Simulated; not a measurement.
# The cost of calculations on CH4ClFOSeSi

CH4ClFOSeSi (SMILES CO[Si](F)(Cl)[SeH]) has 10 atoms, and is taken here as neutral and with spin multiplicity 1. A run at the CCSD(T)/def2-TZVPP level (281 basis functions) needed 13 s, on one NVIDIA H100 GPU and 2 threads of an AMD EPYC 7R13 (Zen 3). Every run below took under a minute.

Neighbour distances include: Si–Se 2.26 Å, Si–Cl 2.03 Å, Si–F 1.59 Å, Si–O 1.61 Å. Single points, computed with an electronic-structure code. Hardware for each run: one NVIDIA H100 GPU and 2 threads of an AMD EPYC 7R13 (Zen 3).

| Method | Basis | Energy (hartree) | Correlation energy (hartree) | HOMO–LUMO gap (eV) | Dipole (D) | Wall time | Notes |
| --- | --- | --- | --- | --- | --- | --- | --- |
| PBE-D4 | def2-TZVPP (281 functions) | −3366.22056 | – | 5.20 | 1.75 | 4.5 s | also forces |
| r²SCAN-D4 | def2-TZVPP (281 functions) | −3366.97762 | – | 5.76 | 1.80 | 6.0 s | also forces |
| B3LYP-D4 | def2-TZVPP (281 functions) | −3367.22704 | – | 6.78 | 1.85 | 7.5 s | also forces |
| PBE0-D4 | def2-TZVPP (281 functions) | −3366.36868 | – | 7.29 | – | 6.0 s |  |
| ωB97X-V | def2-TZVPP (281 functions) | −3366.73569 | – | 11.73 | – | 8.5 s |  |
| B2PLYP | def2-TZVPP (281 functions) | −3366.37700 | – | – | – | 5.5 s | 22 frozen orbitals |
| MP2 | def2-QZVPP (520 functions) | −3364.79596 | −1.62013 | – | – | 10 s | 22 frozen orbitals |
| CCSD(T) | def2-TZVPP (281 functions) | −3364.41230 | −1.31646 | – | – | 13 s | 22 frozen orbitals |

No ratio to PBE-D4/def2-TZVPP is drawn for the higher levels, because of different settings or a GPU on a shared host.

The CCSD(T)/def2-TZVPP run was launched with `dft run in.yaml --threads 2 --pin off --events-out ev --progress --plain --max-ram 32768MiB --backend cuda --devices 0, --max-vram 18GiB`.

Each time is the wall time of a single run on a shared host, where other jobs can slow it. Other jobs may have used the GPU too. The program was a development build of December 2026, and later builds may differ in speed. Unless noted, its times include a search for a lower state from other starts. The results hold for the settings shown, and need not be converged.
